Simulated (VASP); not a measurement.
The cost of calculations on CH18O10

The system is a disordered cell of composition CH18O10. A run at the r²SCAN-D3(BJ) level (29 atoms, 1×1×1 k mesh) finished in 2.4 min in VASP, with 1 MPI rank on an Intel Xeon Platinum 8375C (Ice Lake). Every run below took under five minutes.

Cell: 29 atoms, edges of 6.933 Å, angles of 90°, 11.49 Å³ per atom. Single point with forces and stress, run with VASP 6.6.1. Settings: plane waves to 910 eV with PAW (C_h, H_h, O_h); a 1×1×1 k mesh; no spin polarisation. LDA took 58 s with 1 MPI rank on an Intel Xeon Platinum 8559C (Emerald Rapids). Result: pressure 0.0 GPa, largest force 4.444 eV/Å.

The forces show that the atoms are well away from equilibrium.

Another structure of this composition: 29 atoms, edges of 7.330 Å, angles of 90°, 13.58 Å³ per atom. Single point with forces and stress, computed with VASP 6.6.1. Settings: plane waves to 580 eV with PAW (C, H, O); a 1×1×1 k mesh; no spin polarisation. r²SCAN-D3(BJ) took 2.4 min with 1 MPI rank on an Intel Xeon Platinum 8375C (Ice Lake). Result: pressure 0.0 GPa, largest force 7.678 eV/Å.

The forces show that the atoms are well away from equilibrium. The time of r²SCAN-D3(BJ) includes a first step with PBE, which took 39 s.

Each step of the r²SCAN-D3(BJ) run was launched with:
    mpirun -np 1 vasp_gam > vasp.out

Times are wall-clock times, each measured once on a shared host, where other jobs can slow it. The 1×1×1 mesh is coarse, and a denser one would cost more. The results hold for the settings shown, and need not be converged.
